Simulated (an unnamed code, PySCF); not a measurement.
# What LDA and CCSD(T) cost for CClFSe

CClFSe (SMILES FC(Cl)=[Se]) has 4 atoms, and is taken here as neutral and with spin multiplicity 1. A run at the CCSD(T)/def2-TZVPP level (152 basis functions) needed 19 s in the unnamed code, on 2 threads of an Intel Xeon Platinum 8559C (Emerald Rapids).

Neighbour distances: C–Se 1.74 Å, C–Cl 1.70 Å, C–F 1.31 Å. Single points, computed with the unnamed code. Hardware for each run: 2 threads of an Intel Xeon Platinum 8559C (Emerald Rapids).

| Method | Basis | Energy (hartree) | Correlation energy (hartree) | HOMO–LUMO gap (eV) | Dipole (D) | Wall time | Notes |
| --- | --- | --- | --- | --- | --- | --- | --- |
| LDA | def2-TZVPP (152 functions) | −2993.87578 | – | 2.37 | – | 0.55 s |  |
| BLYP-D4 | def2-TZVPP (152 functions) | −2999.77652 | – | 2.37 | – | 0.85 s |  |
| B97M-V | def2-TZVPP (152 functions) | −2999.14820 | – | 2.91 | – | 3.3 s |  |
| r²SCAN-D4 | def2-TZVPP (152 functions) | −2999.64290 | – | 2.73 | 0.84 | 2.1 s | also forces |
| HSE06-D4 | def2-TZVPP (152 functions) | −2999.16090 | – | 3.62 | – | 1.6 s |  |
| LC-ωPBE | def2-TZVPP (152 functions) | −2999.19356 | – | 9.20 | – | 1.2 s |  |
| PBE0-D4 | def2-TZVPP (152 functions) | −2999.17106 | – | 4.40 | – | 1.3 s |  |
| B2PLYP | def2-TZVPP (152 functions) | −2999.15133 | – | – | – | 2.4 s | 16 frozen orbitals |
| MP2 | def2-QZVPP (273 functions) | −2997.95750 | −1.21963 | – | – | 9.0 s | 16 frozen orbitals |
| RPA@PBE | def2-TZVPP (152 functions) | −2997.92055 | −1.30810 | – | – | 1.9 s | 16 frozen orbitals |
| CCSD(T) | def2-TZVPP (152 functions) | −2997.58573 | −0.91389 | – | – | 19 s | 16 frozen orbitals |

With matching settings and hardware, B2PLYP/def2-TZVPP took about 0.74 times as long as B97M-V/def2-TZVPP, RPA@PBE/def2-TZVPP about 0.58 times and CCSD(T)/def2-TZVPP about 5.7 times. A ratio under one can come from fewer iterations or a quieter host. No ratio to B97M-V/def2-TZVPP is drawn for MP2/def2-QZVPP, since the runs differ in settings.

Another geometry was used too. Neighbour distances: C–Se 1.74 Å, C–Cl 1.70 Å, C–F 1.29 Å. Single point, run with PySCF 2.14.0. Settings: aug-cc-pVDZ (109 functions). G₀W₀@HF result: HOMO–LUMO gap 9.02 eV.

The GW gap is that between quasiparticle levels.

The CCSD(T)/def2-TZVPP run was launched with `dft run in.yaml --threads 2 --pin off --events-out ev --progress --plain --max-ram 4352MiB`.

Times are wall-clock times, each measured once on a shared host, where other jobs can slow it. The times of the unnamed code are those of a development build of December 2026. Unless noted, its times include a search for a lower state from other starts. Results belong to these settings; their convergence is not shown here.
